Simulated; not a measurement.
# Timings for CdZn3O4: PBE and r²SCAN

The system is a crystal of composition CdZn3O4. A run at the r²SCAN level (8 atoms, 10×10×4 k mesh) needed 13 s, on 4 threads of an Intel Xeon 6975P-C (Granite Rapids), building on an earlier run.

Cell: 8 atoms, space group P-4m2, edges of 3.337, 3.337 and 9.575 Å, angles of 90°, 13.33 Å³ per atom. Single points, run with an electronic-structure code. Settings: no spin polarisation. Each one ran with 4 threads of an Intel Xeon 6975P-C (Granite Rapids).

| Method | Basis | k mesh | Gap (eV) | Pressure (GPa) | Wall time | Notes |
| --- | --- | --- | --- | --- | --- | --- |
| PBE | PAW, 420 eV | 6×6×2 | 0.26 | 0.0 | 1.2 s | also forces and stress |
| r²SCAN | PAW, 500 eV | 10×10×4 | 0.63 | – | 13 s | started from an earlier run; also bands on a path |

No ratio is drawn from the two times, since the runs differ in settings.

The r²SCAN run was launched with `dft run input.yaml --threads 4 --pin off --max-ram 8192MiB --backend cpu --events-out ev --progress --plain --runs-dir out`.

Times are wall-clock times, each measured once on a host shared with other jobs, which makes it rough. The times of the program are those of a development build of December 2026. Gaps are read on the k mesh, which can miss the band edges. The results hold for the settings shown, and need not be converged.
